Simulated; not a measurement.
# C4H10O3: results and run times by method

C4H10O3 (SMILES OCCOCCO) has 17 atoms, and is taken here as neutral and with spin multiplicity 3, which need not be its ground state. A run at the B3LYP/6-31G* level (125 basis functions) finished in 1.9 min, on 1 thread of an Arm Neoverse V1. Every run below took under five minutes.

Neighbour distances: C–O 1.41 Å, C–C 1.51 Å, O–H 0.96 Å, C–H 1.09 to 1.10 Å. Single points, computed with an electronic-structure code. Settings: unrestricted. Hardware for each run: 1 thread of an Arm Neoverse V1.
- HF (3-21G, 83 functions): 15 s; energy −379.44125 hartree
- B3LYP (6-31G*, 125 functions): 1.9 min; energy −383.79510 hartree

No ratio is drawn from the two times, since the runs differ in settings.

The B3LYP/6-31G* run was launched with `dft run job.yaml --threads 1 --pin off --max-ram 3480MiB --events-out events.jsonl --progress --plain --runs-dir runs`.

Times are wall-clock times, each measured once on a shared host, where other jobs can slow it. The program was a development build of December 2026, and later builds may differ in speed. Unless noted, its times include a search for a lower state from other starts. Results belong to these settings; their convergence is not shown here.
